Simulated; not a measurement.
# Sr8TiSn7O24: results and run times by method

The system is a supercell of composition Sr8TiSn7O24. A run at the HSE06 level (40 atoms, 1×1×1 shifted k mesh) finished in 86 s, on 7 threads of an Arm Neoverse V2. Every run below took under five minutes.

Cell: 40 atoms, edges of 8.117 Å, angles of 90°, 13.37 Å³ per atom. Single point with forces, populations and analysis of states, run with an electronic-structure code. Settings: plane waves to 420 eV with PAW; a 1×1×1 shifted k mesh; no spin polarisation; symmetry off. HSE06 took 86 s on 7 threads of an Arm Neoverse V2. Result: gap 4.82 eV, largest force 0.147 eV/Å.

Starting cell: 40 atoms, edges of 8.117 Å, angles of 90°, 13.37 Å³ per atom. Its atoms' positions may differ from those above. Relaxation of the atoms, run with an electronic-structure code. Further output: populations. Settings: plane waves to 420 eV with PAW; a 1×1×1 shifted k mesh; no spin polarisation; symmetry off. PBEsol took 54 s on 7 threads of an Arm Neoverse V2. Result: gap 2.51 eV.

The HSE06 run was launched with `dft run in.yaml --threads 7 --pin off --max-ram 13300MiB --runs-dir r --events-out ev --progress --plain`.

Times are wall-clock times, each measured once on a host shared with other jobs, which makes it rough. The times of the program are those of a development build of December 2026. Gaps lie between the cell's highest filled and lowest empty level on the k mesh. The 1×1×1 mesh is coarse, and a denser one would cost more. The results hold for the settings shown, and need not be converged.
